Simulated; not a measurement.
Ta3: results and run times by method

Ta3 has 3 atoms, and is taken here with a charge of +1 and with spin multiplicity 5, which need not be its ground state. A run at the RPA@PBE/def2-TZVP level (120 basis functions) needed 3.3 s, on 4 threads of an Intel Xeon Platinum 8488C (Sapphire Rapids), building on an earlier run. Every run below took under a minute.

Neighbour distances: Ta–Ta 2.47 to 2.57 Å. Single points, computed with an electronic-structure code. Settings: def2-TZVP (120 functions); unrestricted; no search from other starts; core potential; started from an earlier run. Each one ran with 4 threads of an Intel Xeon Platinum 8488C (Sapphire Rapids).

Method     Energy (hartree)  Correlation energy (hartree)  Wall time  Notes
PBE-D4     −170.72466        –                             1.7 s
revPBE-D4  −170.82338        –                             1.8 s
r²SCAN-D4  −170.67344        –                             3.2 s
LC-ωPBE    −170.52020        –                             6.0 s
ωB97M-V    −170.26854        –                             21 s
ωB97X-V    −170.40497        –                             18 s
PBE-QIDH   −170.21371        –                             14 s       no frozen orbitals
RPA@PBE    −170.00952        −1.42820                      3.3 s      no frozen orbitals

No ratio to PBE-D4 is drawn for the higher levels, because of a start from an earlier run. ⟨S²⟩ of the unrestricted determinant reaches 6.36, against 6.00 for a pure spin state.

The RPA@PBE run was launched with:
    dft run in.yaml --threads 4 --pin off --events-out ev --progress --plain --max-ram 3916MiB

Each time is the wall time of a single run on a host shared with other jobs, which makes it rough. The program was a development build of December 2026, and later builds may differ in speed. Results belong to these settings; their convergence is not shown here.
